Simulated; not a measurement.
WN2H3OF at 3 levels of theory: results, times and hardware

WN2H3OF (SMILES [NH]=[W](=[NH])([OH])[F]) has 8 atoms, and is taken here as neutral and with spin multiplicity 3, which need not be its ground state. A run at the CCSD(T)/def2-SVP level (103 basis functions) needed 99 s, on 2 threads of an Arm Neoverse V2. Every run below took under five minutes.

Neighbour distances include: W–F 1.90 Å, W–O 1.90 Å, W–N 1.80 to 1.84 Å, O–H 0.96 Å. Single points, run with an electronic-structure code. Settings: unrestricted; core potential. Each run used 2 threads of an Arm Neoverse V2.

Method   Basis                       Energy (hartree)  Correlation energy (hartree)  Wall time  Notes
MP2      def2-TZVPP (222 functions)  −352.84731        −1.32487                      31 s       4 frozen orbitals
CCSD(T)  def2-SVP (103 functions)    −352.18935        −1.05492                      99 s       4 frozen orbitals

No ratio is drawn from the two times, since the runs differ in settings. ⟨S²⟩ of the unrestricted determinant reaches 2.29, against 2.00 for a pure spin state.

Another geometry was used too. Neighbour distances include: W–F 1.88 Å, W–O 1.90 Å, W–N 1.74 to 1.75 Å, O–H 0.96 Å. Single point, run with an electronic-structure code. Settings: def2-TZVPD (224 functions); unrestricted; core potential. PBE0 took 46 s on 2 threads of an Arm Neoverse V2. Result: energy −353.27730 hartree.

The CCSD(T)/def2-SVP run was launched with:
    dft run input.yaml --threads 2 --pin off --max-ram 5220MiB --events-out events.jsonl --progress --plain --runs-dir runs

Times are wall-clock times, each measured once on a host shared with other jobs, which makes it rough. The program was a development build of December 2026, and later builds may differ in speed. Unless noted, its times include a search for a lower state from other starts. Results belong to these settings; their convergence is not shown here.
